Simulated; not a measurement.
# How long does r²SCAN take for GaAl5?

The system is a crystal of composition GaAl5. A run at the r²SCAN level (6 atoms, 12×12×4 k mesh) took 21 s, on 1 thread of an Arm Neoverse V2.

Cell: 6 atoms, space group P-3m1, edges of 2.881, 2.881 and 14.008 Å, angles of 90°, 90° and 120°, 16.78 Å³ per atom. Single points with forces and stress, computed with an electronic-structure code. Settings: a 12×12×4 k mesh; no spin polarisation. Each one ran with 1 thread of an Arm Neoverse V2.

| Method | Basis | Gap (eV) | Pressure (GPa) | Largest force (eV/Å) | Wall time | Notes |
| --- | --- | --- | --- | --- | --- | --- |
| PBE | PAW, 420 eV | none | 0.0 | 0.001 | 55 s | also bands on a path, DOS, Bader charges, populations and fields on a grid |
| r²SCAN | PAW, 500 eV | none | −3.2 | 0.031 | 21 s |  |

No cost ratio is given, since the runs differ in settings.

The r²SCAN run was launched with `dft run input.yaml --threads 1 --pin off --max-ram 2560MiB --backend cpu --events-out ev --progress --plain --runs-dir out`.

Times are wall-clock times, each measured once on a host shared with other jobs, which makes it rough. The program was a development build of December 2026, and later builds may differ in speed. Results belong to these settings; their convergence is not shown here.
